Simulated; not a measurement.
# Timings for Cs2SnN6H12: PBE and r²SCAN

The system is a periodic cell of composition Cs2SnN6H12. A run at the r²SCAN level (21 atoms, 5×5×5 k mesh) needed 72 s, on 1 thread of an Arm Neoverse V1. Every run below took under ten minutes.

Cell: 21 atoms, space group P-3, edges of 7.036, 7.036 and 6.002 Å, angles of 90°, 90° and 120°, 12.25 Å³ per atom. Single points with forces, stress, populations and field gradients, computed with an electronic-structure code. Settings: a 5×5×5 k mesh. Hardware for each run: 1 thread of an Arm Neoverse V1.
- PBE+SOC (plane waves to 420 eV with fully relativistic PAW; noncollinear spin; also fields on a grid): 5.3 min; gap 2.46 eV, pressure 0.4 GPa, largest force 0.020 eV/Å
- r²SCAN (plane waves to 500 eV with PAW; no spin polarisation): 72 s; gap 2.95 eV, pressure −1.9 GPa, largest force 0.310 eV/Å

No cost ratio is given, since the runs differ in settings.

The r²SCAN run was launched with `dft run input.yaml --threads 1 --pin off --max-ram 2560MiB --backend cpu --events-out ev --progress --plain --runs-dir out`.

Times are wall-clock times, each measured once on a host shared with other jobs, which makes it rough. The times of the program are those of a development build of December 2026. With spin, its times can include a search for a lower state. Gaps are read on the k mesh, which can miss the band edges. Results belong to these settings; their convergence is not shown here.
